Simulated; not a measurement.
# What HF and r²SCAN cost for C4H4F

C4H4F (SMILES C#CC=C.[F-]) has 9 atoms, and is taken here with a charge of −1 and with spin multiplicity 1. A run at the r²SCAN-D4/def2-SVPD level (135 basis functions) finished in 3.6 s, on 2 threads of an Intel Xeon at 2.5 GHz (Skylake/Cascade Lake). Every run below took under ten seconds.

Neighbour distances: C–C 1.21 to 1.40 Å, C–H 1.05 to 1.09 Å. No bond of normal length joins C4H4 and F, which come within 2.01 Å. Single points, run with an electronic-structure code. Each run used 2 threads of an Intel Xeon at 2.5 GHz (Skylake/Cascade Lake).
- r²SCAN-D4 (def2-SVPD, 135 functions; no search from other starts): 3.6 s; energy −254.27991 hartree
- HF (STO-3G, 29 functions): 0.27 s; energy −249.55326 hartree

No cost ratio is given, since the runs differ in settings.

The r²SCAN-D4/def2-SVPD run was launched with `dft run input.yaml --threads 2 --pin off --max-ram 4350MiB --events-out events.jsonl --progress --plain --runs-dir runs`.

Each time is the wall time of a single run on a host shared with other jobs, which makes it rough. The times of the program are those of a development build of December 2026. Unless noted, its times include a search for a lower state from other starts. Results belong to these settings; their convergence is not shown here.
